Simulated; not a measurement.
# B5As5 at 3 levels of theory: results, times and hardware

B5As5 has 10 atoms, and is taken here as neutral and with spin multiplicity 1. A run at the PBE0-D4/def2-TZVP level (395 basis functions) took 56 s, on 4 threads of an Arm Neoverse V1, building on an earlier run.

Neighbour distances: As–As 2.47 to 2.58 Å, B–As 1.86 to 2.46 Å, B–B 1.60 to 1.82 Å. Single points, computed with an electronic-structure code. Settings: def2-TZVP (395 functions); no search from other starts; started from an earlier run. Each one ran with 4 threads of an Arm Neoverse V1.

| Method | Energy (hartree) | HOMO–LUMO gap (eV) | Dipole (D) | Wall time | Notes |
| --- | --- | --- | --- | --- | --- |
| PBE-D4 | −11301.88067 | 1.29 | 1.39 | 18 s | also forces |
| r²SCAN-D4 | −11303.58990 | 1.48 | – | 33 s |  |
| PBE0-D4 | −11302.19632 | 2.69 | – | 56 s |  |

No ratio to PBE-D4 is drawn for r²SCAN-D4 or PBE0-D4, since the runs differ in settings.

The PBE0-D4 run was launched with `dft run in.yaml --threads 4 --pin off --events-out ev --progress --plain --max-ram 6963MiB`.

Times are wall-clock times, each measured once on a shared host, where other jobs can slow it. The times of the program are those of a development build of December 2026. The results hold for the settings shown, and need not be converged.
